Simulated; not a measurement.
# How long does HSE06 take for La17O24?

The system is a supercell of composition La17O24 with a charge of +3 per cell. A run at the HSE06 level (41 atoms, 1×1×1 shifted k mesh) needed 80 s, on 8 threads of an AMD EPYC 7R13 (Zen 3), building on an earlier run. Every run below took under five minutes.

Cell: 41 atoms, edges of 7.881, 7.881 and 12.376 Å, angles of 90°, 90° and 120°, 16.24 Å³ per atom. Single points with forces, run with an electronic-structure code. Settings: a 1×1×1 shifted k mesh; no spin polarisation. Each one ran with 8 threads of an AMD EPYC 7R13 (Zen 3).

| Method | Basis | Gap (eV) | Largest force (eV/Å) | Wall time | Notes |
| --- | --- | --- | --- | --- | --- |
| PBE | PAW (an earlier set), 550 eV | 3.43 | 0.022 | 9.2 s |  |
| r²SCAN | PAW (an earlier set), 500 eV | 3.84 | 0.080 | 8.5 s |  |
| HSE06 | PAW (an earlier set), 420 eV | 4.82 | 0.208 | 80 s | started from an earlier run; also populations and analysis of states |

No ratio to PBE is drawn for r²SCAN or HSE06, since the runs differ in settings.

The HSE06 run was launched with `dft run input.yaml --threads 8 --pin off --max-ram 19783MiB --backend cpu --events-out ev --progress --plain --runs-dir out`.

Times are wall-clock times, each measured once on a shared host, where other jobs can slow it. The program was a development build of December 2026, and later builds may differ in speed. Gaps lie between the cell's highest filled and lowest empty level on the k mesh. The 1×1×1 mesh is coarse, and a denser one would cost more. Results belong to these settings; their convergence is not shown here.
